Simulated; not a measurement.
# Timings for C3H4FN: BLYP, CCSD(T) and more

C3H4FN (SMILES CC(F)=C=N) has 9 atoms, and is taken here as neutral and with spin multiplicity 1. A run at the CCSD(T)/def2-TZVPP level (211 basis functions) took 2.2 min, on 2 threads of an Arm Neoverse V2.

Neighbour distances include: C–F 1.35 Å, C–N 1.22 Å, C–C 1.31 to 1.48 Å, N–H 1.02 Å. Single points, run with an electronic-structure code. Each one ran with 2 threads of an Arm Neoverse V2.

| Method | Basis | Energy (hartree) | Correlation energy (hartree) | HOMO–LUMO gap (eV) | Dipole (D) | Wall time | Notes |
| --- | --- | --- | --- | --- | --- | --- | --- |
| BLYP-D4 | def2-TZVPP (211 functions) | −271.31301 | – | 3.24 | – | 2.2 s |  |
| revPBE-D4 | def2-TZVPP (211 functions) | −271.30688 | – | 3.24 | – | 2.1 s |  |
| B97M-V | def2-TZVPP (211 functions) | −271.32432 | – | 3.89 | – | 10 s |  |
| r²SCAN-D4 | def2-TZVPP (211 functions) | −271.22498 | – | 3.62 | 2.08 | 5.5 s | also forces |
| CAM-B3LYP-D4 | def2-TZVPP (211 functions) | −271.25768 | – | 8.16 | – | 3.3 s |  |
| HSE06-D4 | def2-TZVPP (211 functions) | −271.05489 | – | 4.79 | – | 3.0 s |  |
| PBE0-D4 | def2-TZVPP (211 functions) | −271.06844 | – | 5.58 | – | 2.8 s |  |
| B2PLYP | def2-TZVPP (211 functions) | −271.16508 | – | – | – | 6.0 s | 5 frozen orbitals |
| MP2 | def2-QZVPP (405 functions) | −270.86453 | −0.99279 | – | – | 24 s | 5 frozen orbitals |
| RPA@PBE | def2-TZVPP (211 functions) | −271.26002 | −1.45522 | – | – | 6.5 s | 5 frozen orbitals |
| CCSD(T) | def2-TZVPP (211 functions) | −270.84881 | −0.98893 | – | – | 2.2 min | 5 frozen orbitals |

On like hardware and at like settings, B2PLYP/def2-TZVPP took about 2.7 times as long as BLYP-D4/def2-TZVPP, RPA@PBE/def2-TZVPP about 3.0 times and CCSD(T)/def2-TZVPP about 59 times. No ratio to BLYP-D4/def2-TZVPP is drawn for r²SCAN-D4/def2-TZVPP or MP2/def2-QZVPP, since the runs differ in settings.

The CCSD(T)/def2-TZVPP run was launched with `dft run in.yaml --threads 2 --pin off --events-out ev --progress --plain --max-ram 4352MiB`.

Times are wall-clock times, each measured once on a host shared with other jobs, which makes it rough. The program was a development build of December 2026, and later builds may differ in speed. Unless noted, its times include a search for a lower state from other starts. The results hold for the settings shown, and need not be converged.
